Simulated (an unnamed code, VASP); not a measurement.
# Timings for GaAlN2: PBE, G₀W₀@PBE and more

The system is a crystal of composition GaAlN2. A run at the G₀W₀@PBE level (4 atoms, 6×6×4 k mesh) finished in 20 s in the unnamed code, on one NVIDIA H100 GPU and 2 threads of an AMD EPYC 7R13 (Zen 3).

Cell: 4 atoms, space group P3m1, edges of 3.145, 3.145 and 5.097 Å, angles of 90°, 90° and 120°, 10.92 Å³ per atom. Single points, run with the unnamed code. Settings: no spin polarisation.

| Method | Basis | k mesh | Gap (eV) | Pressure (GPa) | Largest force (eV/Å) | Wall time | Hardware | Notes |
| --- | --- | --- | --- | --- | --- | --- | --- | --- |
| PBE | PAW, 420 eV | 6×6×4 | 2.87 | 5.0 | 0.027 | 3.5 s | 1 thread, Arm Neoverse N1 | also forces and stress |
| r²SCAN | PAW, 500 eV | 6×6×4 | 3.37 | −0.4 | 0.080 | 5.2 s | 1 thread, Intel Xeon Platinum 8488C (Sapphire Rapids) | also forces and stress |
| HSE06 | PAW, 420 eV | 6×6×4 | 4.19 | −0.7 | 0.119 | 26 s | 1 × NVIDIA H100 + 2 threads, AMD EPYC 7R13 (Zen 3) | also forces, stress and bands on a path |
| HSE06 | PAW, 600 eV | 7×7×4 | 4.19 | – | 0.119 | 62 s | 4 threads, AMD EPYC (Zen 3) | also forces |
| PBE0 | PAW, 420 eV | 6×6×4 | 4.90 | −0.9 | 0.122 | 20 s | 1 × NVIDIA H100 + 2 threads, AMD EPYC 7R13 (Zen 3) | also forces, stress and bands on a path |
| G₀W₀@HSE06 | PAW, 420 eV | 6×6×4 | 4.83 | – | – | 30 s | 1 × NVIDIA H100 + 2 threads, AMD EPYC 7R13 (Zen 3) | 130 empty bands; screening to 120 eV; contour deformation |
| G₀W₀@PBE | PAW, 420 eV | 6×6×4 | 4.26 | – | – | 20 s | 1 × NVIDIA H100 + 2 threads, AMD EPYC 7R13 (Zen 3) | 323 empty bands; screening to 220 eV; contour deformation |
| G₀W₀@PBEsol | PAW, 420 eV | 6×6×4 | 4.27 | – | – | 35 s | 1 × NVIDIA H100 + 2 threads, AMD EPYC 7R13 (Zen 3) | 323 empty bands; screening to 220 eV; contour deformation |

No ratio to PBE is drawn for the higher levels, since the runs differ in hardware and settings. The gap is 1.32 eV wider with HSE06 (GPU) than with PBE. The 4.83 eV of G₀W₀@HSE06 is a quasiparticle gap; its starting point has 4.19 eV.

The starting cell is the same as above. Relaxations of cell and atoms, computed with the unnamed code. Settings: no spin polarisation.

| Method | Basis | k mesh | Relaxed volume (Å³/atom) | Gap (eV) | Wall time | Hardware | Notes |
| --- | --- | --- | --- | --- | --- | --- | --- |
| PBE | PAW, 420 eV | 6×6×4 | 11.19 | 2.70 | 16 s | 1 thread, Arm Neoverse N1 |  |
| r²SCAN | PAW, 500 eV | 9×9×6 | 10.90 | 3.39 | 38 s | 1 thread, Intel Xeon Platinum 8488C (Sapphire Rapids) | also fields on a grid |
| HSE06 | PAW, 420 eV | 6×6×4 | 10.88 | 4.24 | 63 s | 1 × NVIDIA H100 + 2 threads, AMD EPYC 7R13 (Zen 3) |  |

No ratio to PBE is drawn for r²SCAN or HSE06, since the runs differ in hardware and settings. The cell relaxes to 10.88 Å³ per atom with HSE06, against 11.19 with PBE.

The cell is the same as at the start above. Single points, computed with VASP 6.6.1. Settings: no spin polarisation.

| Method | Basis | k mesh | Gap (eV) | Pressure (GPa) | Largest force (eV/Å) | Hardware | Notes |
| --- | --- | --- | --- | --- | --- | --- | --- |
| LDA | PAW (Al, Ga_d, N), 520 eV | 10×10×6 | 2.90 | −4.2 | 0.153 | 1 MPI rank, Intel Xeon Platinum 8488C (Sapphire Rapids) | also forces, stress and bands on a path |
| r²SCAN | PAW (Al, Ga_d, N), 520 eV | 10×10×6 | 3.38 | 0.0 | 0.025 | 1 MPI rank, Intel Xeon Platinum 8488C (Sapphire Rapids) | also forces, stress and bands on a path |
| G₀W₀@LDA | PAW (Al_GW, Ga_d_GW, N_GW), 500 eV | 6×6×4 | 4.35 | – | – | 4 MPI ranks, Intel Xeon Platinum 8488C (Sapphire Rapids) | 293 bands; screening to 200 eV; PRECFOCK = Fast |
| evGW₀@LDA | PAW (Al_GW, Ga_d_GW, N_GW), 500 eV | 6×6×4 | 4.60 | – | – | 4 MPI ranks, Intel Xeon Platinum 8488C (Sapphire Rapids) | 293 bands; screening to 200 eV; 4 iterations; PRECFOCK = Fast |

From LDA to r²SCAN the gap goes from 2.90 to 3.38 eV. The 4.35 eV of G₀W₀@LDA is a quasiparticle gap; its starting point has 2.90 eV.

Each step of the evGW₀@LDA run was launched with `mpirun -np 4 vasp_std > vasp.out`.

Each time is the wall time of a single run on a host shared with other jobs, which makes it rough. Other jobs may have used the GPU too. The times of the unnamed code are those of a development build of December 2026. Gaps are read on the k mesh, which can miss the band edges. The results hold for the settings shown, and need not be converged.
